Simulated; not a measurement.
# Timings for AcSe: LDA, r²SCAN and more

The system is a crystal of composition AcSe. A run at the r²SCAN level (4 atoms, 10×10×4 k mesh) took 31 s, on 2 threads of an Arm Neoverse V2.

Cell: 4 atoms, space group P6_3/mmc, edges of 4.294, 4.294 and 8.089 Å, angles of 90°, 90° and 120°, 32.29 Å³ per atom. Single points with forces, stress and populations, computed with an electronic-structure code. Settings: plane waves to 600 eV with PAW; a 10×10×4 k mesh; no spin polarisation. Hardware for each run: 2 threads of an Arm Neoverse V2.

| Method | Gap (eV) | Pressure (GPa) | Wall time | Notes |
| --- | --- | --- | --- | --- |
| LDA | none | −3.8 | 18 s |  |
| PBEsol | none | −2.6 | 18 s |  |
| r²SCAN | none | 0.0 | 31 s | also fields on a grid |

No ratio to LDA is drawn for r²SCAN, since the runs differ in settings.

The r²SCAN run was launched with `dft run input.yaml --threads 2 --pin off --max-ram 3072MiB --backend cpu --events-out ev --progress --plain --runs-dir out`.

Times are wall-clock times, each measured once on a host shared with other jobs, which makes it rough. The times of the program are those of a development build of December 2026. Results belong to these settings; their convergence is not shown here.
